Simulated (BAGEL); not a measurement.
# How long does B3LYP take for VOClF2?

VOClF2 (SMILES [O]=[V]([F])([F])[Cl]) has 5 atoms, and is taken here as neutral and with spin multiplicity 1. A run at the B3LYP/def2-SVP level (91 basis functions) finished in 11 s in BAGEL, on 1 thread of an Arm Neoverse V1. Every run below took under a minute.

Neighbour distances: V–Cl 2.13 Å, V–F 1.71 Å, V–O 1.54 Å. Single points, computed with BAGEL 1.2.2. Settings: def2-SVP (91 functions); density fitting with qzvpp-jkfit. Each run used 1 thread of an Arm Neoverse V1.

| Method | Energy (hartree) | HOMO–LUMO gap (eV) | Dipole (D) | Wall time |
| --- | --- | --- | --- | --- |
| HF | −1675.64876 | 12.98 | 0.63 | 4.8 s |
| B3LYP | −1678.85457 | 5.18 | 0.55 | 11 s |
| PBE0 | −1678.18679 | 5.69 | 0.47 | 9.6 s |

At the same numerical settings on the same kind of machine, PBE0 took about 2.0 times as long as HF.

The B3LYP run was launched with `BAGEL_NUM_THREADS=1 BAGEL input.json > input.out`.

Each time is the wall time of a single run on a host shared with other jobs, which makes it rough. Results belong to these settings; their convergence is not shown here.
